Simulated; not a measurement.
What HF and r²SCAN cost for C4H7BO

C4H7BO (SMILES BC(O)=CC=C) has 13 atoms, and is taken here as neutral and with spin multiplicity 1. A run at the r²SCAN-D4/def2-SVP level (119 basis functions) took 9.4 s, on 2 threads of an Intel Xeon at 2.5 GHz (Skylake/Cascade Lake). Every run below took under ten seconds.

Neighbour distances include: C–O 1.36 Å, C–C 1.33 to 1.44 Å, B–C 1.55 Å, O–H 0.97 Å. Single points, run with an electronic-structure code. Each run used 2 threads of an Intel Xeon at 2.5 GHz (Skylake/Cascade Lake).

Method     Basis                     Energy (hartree)  HOMO–LUMO gap (eV)  Wall time  Notes
r²SCAN-D4  def2-SVP (119 functions)  −256.30228        2.77                9.4 s      no search from other starts
HF         STO-3G (37 functions)     −251.80754        –                   1.6 s

No cost ratio is given, since the runs differ in settings.

The r²SCAN-D4/def2-SVP run was launched with:
    dft run input.yaml --threads 2 --pin off --max-ram 5220MiB --events-out events.jsonl --progress --plain --runs-dir runs

Each time is the wall time of a single run on a host shared with other jobs, which makes it rough. The program was a development build of December 2026, and later builds may differ in speed. Unless noted, its times include a search for a lower state from other starts. Results belong to these settings; their convergence is not shown here.
